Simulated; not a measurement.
# What PBE0 and CCSD(T) cost for C2HGeNa

C2HGeNa has 5 atoms, and is taken here as neutral and with spin multiplicity 1. A run at the CCSD(T)/def2-TZVPP level (156 basis functions) finished in 2.7 min, on 1 thread of an Intel Xeon at 2.5 GHz (Skylake/Cascade Lake). Every run below took under five minutes.

Neighbour distances include: Na–Ge 3.09 Å, Ge–C 1.87 Å, Na–C 2.40 to 2.45 Å, C–C 1.29 Å. Single point, computed with an electronic-structure code. Settings: def2-TZVPP (156 functions). CCSD(T) (12 frozen orbitals) took 2.7 min on 1 thread of an Intel Xeon at 2.5 GHz (Skylake/Cascade Lake). Result: energy −2314.21849 hartree, correlation energy −0.75212 hartree.

Another geometry was used too. Neighbour distances include: Na–Ge 2.88 Å, Ge–C 1.99 Å, Na–C 2.41 to 2.79 Å, C–C 1.24 Å. Single point, run with an electronic-structure code. Settings: def2-TZVPD (172 functions). PBE0 took 18 s on 1 thread of an Intel Xeon at 2.5 GHz (Skylake/Cascade Lake). Result: energy −2315.57771 hartree.

The CCSD(T)/def2-TZVPP run was launched with `dft run input.yaml --threads 1 --pin off --max-ram 2610MiB --events-out events.jsonl --progress --plain --runs-dir runs`.

Times are wall-clock times, each measured once on a host shared with other jobs, which makes it rough. The program was a development build of December 2026, and later builds may differ in speed. Unless noted, its times include a search for a lower state from other starts. Results belong to these settings; their convergence is not shown here.
